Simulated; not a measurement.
Timings for Hf5Os5: PBE and r²SCAN

The system is a slab of composition Hf5Os5. A run at the r²SCAN level (10 atoms, 11×8×1 k mesh) needed 1.9 min, on 1 thread of an AMD EPYC 9R45 (Zen 5). Every run below took under five minutes.

Cell: 10 atoms, edges of 3.261, 4.611 and 24.222 Å, angles of 90°. Single points with forces and stress, computed with an electronic-structure code. Settings: an 11×8×1 k mesh; no spin polarisation. Each one ran with 1 thread of an AMD EPYC 9R45 (Zen 5).

Method  Basis        Gap (eV)  Largest force (eV/Å)  Wall time  Notes
PBE     PAW, 420 eV  none      1.463                 39 s
r²SCAN  PAW, 500 eV  none      1.910                 1.9 min    also fields on a grid

No ratio is drawn from the two times, since the runs differ in settings. The forces show that the atoms are well away from equilibrium.

The r²SCAN run was launched with:
    dft run input.yaml --threads 1 --pin off --max-ram 3072MiB --backend cpu --events-out ev --progress --plain --runs-dir out

Each time is the wall time of a single run on a host shared with other jobs, which makes it rough. The times of the program are those of a development build of December 2026. Results belong to these settings; their convergence is not shown here.
